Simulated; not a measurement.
# How long does HSE06 take for GaSi48C3H25?

The system is a slab of composition GaSi48C3H25. A run at the HSE06-D3(BJ) level (77 atoms, 1×1×1 k mesh) took 9.2 s, on one NVIDIA H100 GPU and 4 threads of an AMD EPYC 7R13 (Zen 3). Every run below took under ten seconds.

Cell: 77 atoms, edges of 10.862, 10.862 and 23.428 Å, angles of 90°. Single points, run with an electronic-structure code. Settings: a 1×1×1 k mesh; no spin polarisation. Each run used one NVIDIA H100 GPU and 4 threads of an AMD EPYC 7R13 (Zen 3).
- PBE (plane waves to 420 eV with PAW; also forces): 4.8 s; gap 0.50 eV, largest force 0.360 eV/Å
- revPBE-D3(BJ) (plane waves to 420 eV with PAW; also forces): 4.7 s; gap 0.52 eV, largest force 0.325 eV/Å
- r²SCAN (plane waves to 500 eV with PAW; also forces): 5.3 s; gap 0.64 eV, largest force 0.481 eV/Å
- HSE06-D3(BJ) (plane waves to 420 eV with PAW): 9.2 s; gap 1.00 eV

No ratio to PBE is drawn for r²SCAN or HSE06-D3(BJ), since the runs differ in settings. From PBE to HSE06-D3(BJ) the gap goes from 0.50 to 1.00 eV.

Each time is the wall time of a single run on a shared host, where other jobs can slow it. Other jobs may have used the GPU too. The program was a development build of December 2026, and later builds may differ in speed. Gaps lie between the cell's highest filled and lowest empty level on the k mesh. The results hold for the settings shown, and need not be converged.
